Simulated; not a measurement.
Timings for Ta2N2: PBE, CCSD(T) and more

Ta2N2 has 4 atoms, and is taken here as neutral and with spin multiplicity 1. A run at the CCSD(T)/def2-TZVPP level (174 basis functions) finished in 24 s, on 4 threads of an Arm Neoverse V2, building on an earlier run. Every run below took under a minute.

Neighbour distances: Ta–Ta 2.71 Å, Ta–N 1.86 Å. Single points, run with an electronic-structure code. Settings: no search from other starts; core potential; started from an earlier run. Hardware for each run: 4 threads of an Arm Neoverse V2.

Method     Basis                       Energy (hartree)  Correlation energy (hartree)  HOMO–LUMO gap (eV)  Wall time  Notes
LDA        def2-TZVP (142 functions)   −222.48906        –                             0.25                0.65 s
PBE-D4     def2-TZVP (142 functions)   −223.51397        –                             0.41                1.2 s
r²SCAN-D4  def2-TZVP (142 functions)   −223.54678        –                             0.87                2.8 s
B3LYP-D4   def2-TZVP (142 functions)   −223.59333        –                             1.96                1.4 s
HSE06-D4   def2-TZVP (142 functions)   −223.39265        –                             1.53                1.4 s
PBE0-D4    def2-TZVP (142 functions)   −223.39837        –                             2.30                1.4 s
MP2        def2-TZVP (142 functions)   −222.77779        −1.12420                      –                   1.4 s      2 frozen orbitals
RPA@PBE    def2-TZVP (142 functions)   −223.13774        −1.55616                      –                   4.6 s      2 frozen orbitals
CCSD(T)    def2-TZVPP (174 functions)  −222.89612        −1.23439                      –                   24 s       2 frozen orbitals

No ratio to PBE-D4/def2-TZVP is drawn for the higher levels, because of different settings or a start from an earlier run.

The CCSD(T)/def2-TZVPP run was launched with:
    dft run in.yaml --threads 4 --pin off --events-out ev --progress --plain --max-ram 3916MiB

Each time is the wall time of a single run on a shared host, where other jobs can slow it. The times of the program are those of a development build of December 2026. Results belong to these settings; their convergence is not shown here.
